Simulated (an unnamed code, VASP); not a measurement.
# Timings for FeO: PBE, HSE06 and more

The system is a crystal of composition FeO. A relaxation of cell and atoms at the HSE06 level (2 atoms, 5×5×5 k mesh) needed 68 min in VASP, with 1 MPI rank on an Intel Xeon.

Cell: 2 atoms, space group F-43m, edges of 3.368 Å, angles of 60°, 13.51 Å³ per atom. Single points with forces and stress, computed with the unnamed code. Settings: plane waves to 420 eV with PAW; spin-polarised.
- PBE (10×10×10 mesh): no gap, pressure −11.9 GPa, net moment 4.03 μB
- PBEsol0 (5×5×5 mesh): no gap, pressure −20.5 GPa, net moment 4.02 μB

The starting cell is the same as above. Relaxations of cell and atoms, computed with VASP 6.6.1. Further output: populations. Settings: plane waves to 600 eV with PAW (Fe, O); a 5×5×5 k mesh; spin-polarised. Hardware for each run: 1 MPI rank on an Intel Xeon.
- HF: 2.0 h; relaxed volume 12.38 Å³/atom, gap 4.15 eV, net moment 4.00 μB
- HSE06: 68 min; relaxed volume 11.89 Å³/atom, no gap, net moment 4.02 μB

No cost ratio is given, because of possibly different numbers of steps. The times of HF and HSE06 include a first relaxation with PBE, which took 93 s and 72 s.

Each step of the HSE06 run was launched with `mpirun -np 1 vasp_std > vasp.out`.

Each time is the wall time of a single run on a shared host, where other jobs can slow it. Gaps are read on the k mesh, which can miss the band edges. The 5×5×5 mesh is coarse, and a denser one would cost more. Some runs may not have reached the lowest state. Results belong to these settings; their convergence is not shown here.
